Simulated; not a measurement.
# ZnGeSiH5F at 2 levels of theory: results, times and hardware

ZnGeSiH5F has 9 atoms, and is taken here as neutral and with spin multiplicity 1. A run at the r²SCAN-D4/def2-SVP level (120 basis functions) finished in 2.4 s, on 2 threads of an Intel Xeon Platinum 8259CL (Cascade Lake).

Neighbour distances include: Zn–Ge 2.55 Å, Zn–Si 2.35 Å, Ge–F 2.16 Å, Zn–F 1.98 Å. Single points, run with an electronic-structure code. Each run used 2 threads of an Intel Xeon Platinum 8259CL (Cascade Lake).

| Method | Basis | Energy (hartree) | HOMO–LUMO gap (eV) | Wall time | Notes |
| --- | --- | --- | --- | --- | --- |
| r²SCAN-D4 | def2-SVP (120 functions) | −4247.95704 | 3.45 | 2.4 s | no search from other starts |
| HF | STO-3G (55 functions) | −4195.52731 | – | 3.9 s |  |

No cost ratio is given, since the runs differ in settings.

The r²SCAN-D4/def2-SVP run was launched with `dft run input.yaml --threads 2 --pin off --max-ram 4350MiB --events-out events.jsonl --progress --plain --runs-dir runs`.

Each time is the wall time of a single run on a shared host, where other jobs can slow it. The program was a development build of December 2026, and later builds may differ in speed. Unless noted, its times include a search for a lower state from other starts. Results belong to these settings; their convergence is not shown here.
